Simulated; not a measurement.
# The cost of calculations on Au12Al8O12

The system is an interface cell of composition Au12Al8O12. A relaxation of the atoms at the r²SCAN+rVV10 level (32 atoms, 6×6×1 k mesh) needed 11 min, on 8 threads of an Intel Xeon Platinum 8488C (Sapphire Rapids).

Starting cell: 32 atoms, edges of 4.754, 4.754 and 29.683 Å, angles of 90°, 90° and 120°. Relaxation of the atoms, run with an electronic-structure code. Settings: plane waves to 500 eV with PAW (an earlier set); a 6×6×1 k mesh; no spin polarisation. r²SCAN+rVV10 took 11 min on 8 threads of an Intel Xeon Platinum 8488C (Sapphire Rapids). Result: no gap.

Another structure of this composition, at the start: 32 atoms, edges of 4.811, 4.811 and 29.886 Å, angles of 90°, 90° and 120°. Relaxation of the atoms, run with an electronic-structure code. Settings: plane waves to 420 eV with PAW (an earlier set); a 9×9×1 k mesh; no spin polarisation. PBE took 70 s on one NVIDIA H100 GPU and 2 threads of an AMD EPYC 7R13 (Zen 3). Result: no gap.

The r²SCAN+rVV10 run was launched with `dft run input.yaml --threads 8 --pin off --max-ram 24576MiB --backend cpu --events-out ev --progress --plain --runs-dir out`.

Each time is the wall time of a single run on a host shared with other jobs, which makes it rough. Other jobs may have used the GPU too. The times of the program are those of a development build of December 2026. The results hold for the settings shown, and need not be converged.
